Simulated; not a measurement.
# SiH2O3: results and run times by method

SiH2O3 has 6 atoms, and is taken here with a charge of +1 and with spin multiplicity 2. A run at the CCSD(T)/def2-TZVPP level (163 basis functions) took 76 s, on 4 threads of an Arm Neoverse V1, building on an earlier run. Every run below took under five minutes.

Neighbour distances: Si–O 1.53 to 1.64 Å, O–H 0.97 Å. Single points, run with an electronic-structure code. Settings: unrestricted; no search from other starts; started from an earlier run. Each one ran with 4 threads of an Arm Neoverse V1.

| Method | Basis | Energy (hartree) | Correlation energy (hartree) | Wall time | Notes |
| --- | --- | --- | --- | --- | --- |
| PBE-D4 | def2-TZVP (142 functions) | −515.81594 | – | 2.6 s |  |
| r²SCAN-D4 | def2-TZVP (142 functions) | −516.06560 | – | 6.5 s |  |
| PBE0-D4 | def2-TZVP (142 functions) | −515.83441 | – | 3.5 s |  |
| CCSD(T) | def2-TZVPP (163 functions) | −515.37402 | −0.79593 | 76 s | 8 frozen orbitals |

No ratio to PBE-D4/def2-TZVP is drawn for r²SCAN-D4/def2-TZVP, PBE0-D4/def2-TZVP or CCSD(T)/def2-TZVPP, because of different settings or a start from an earlier run.

The CCSD(T)/def2-TZVPP run was launched with `dft run in.yaml --threads 4 --pin off --events-out ev --progress --plain --max-ram 3916MiB`.

Each time is the wall time of a single run on a host shared with other jobs, which makes it rough. The times of the program are those of a development build of December 2026. The results hold for the settings shown, and need not be converged.
